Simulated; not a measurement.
# Timings for C6H11BF4N2: LDA, MP2 and more

C6H11BF4N2 (SMILES CCn1cc[n+](C)c1.F[B-](F)(F)F) has 24 atoms, and is taken here as neutral and with spin multiplicity 1. A run at the MP2/def2-SVP level (237 basis functions) took 9.0 s, on 4 threads of an Arm Neoverse V1, building on an earlier run.

Neighbour distances: B–F 1.37 to 1.45 Å, C–N 1.34 to 1.47 Å, C–C 1.38 to 1.52 Å, C–H 1.09 to 1.11 Å. No bond of normal length joins C6H11N2 and BF4, which come within 1.90 Å. Single points, run with an electronic-structure code. Each run used 4 threads of an Arm Neoverse V1.

| Method | Basis | Energy (hartree) | Correlation energy (hartree) | HOMO–LUMO gap (eV) | Dipole (D) | Wall time | Notes |
| --- | --- | --- | --- | --- | --- | --- | --- |
| LDA | def2-TZVP (469 functions) | −763.67478 | – | 4.95 | – | 6.5 s | no search from other starts; started from an earlier run |
| revPBE-D4 | def2-TZVP (469 functions) | −769.33781 | – | 4.87 | – | 11 s | no search from other starts; started from an earlier run |
| r²SCAN-D4 | def2-TZVP (469 functions) | −769.15957 | – | 5.46 | 11.81 | 24 s | no search from other starts; started from an earlier run; also forces |
| HF | 6-31G (139 functions) | −764.92860 | – | 13.69 | – | 2.3 s | no search from other starts |
| B3LYP-D4 | 6-31G (139 functions) | −769.06579 | – | 6.95 | – | 4.4 s | no search from other starts |
| PBE0-D4 | def2-TZVP (469 functions) | −768.72346 | – | 7.26 | – | 25 s | no search from other starts; started from an earlier run |
| PBE0-DH | STO-3G (76 functions) | −757.81634 | – | – | – | 21 s | 13 frozen orbitals; also forces |
| MP2 | def2-SVP (237 functions) | −766.57766 | −1.98807 | – | – | 9.0 s | 13 frozen orbitals; no search from other starts; started from an earlier run |

On like hardware and at like settings, B3LYP-D4/6-31G took about 1.9 times as long as HF/6-31G. No ratio to HF/6-31G is drawn for PBE0-D4/def2-TZVP, PBE0-DH/STO-3G or MP2/def2-SVP, since the runs differ in settings.

The MP2/def2-SVP run was launched with `dft run in.yaml --threads 4 --pin off --events-out ev --progress --plain --max-ram 6963MiB`.

Times are wall-clock times, each measured once on a host shared with other jobs, which makes it rough. The program was a development build of December 2026, and later builds may differ in speed. Unless noted, its times include a search for a lower state from other starts. Results belong to these settings; their convergence is not shown here.
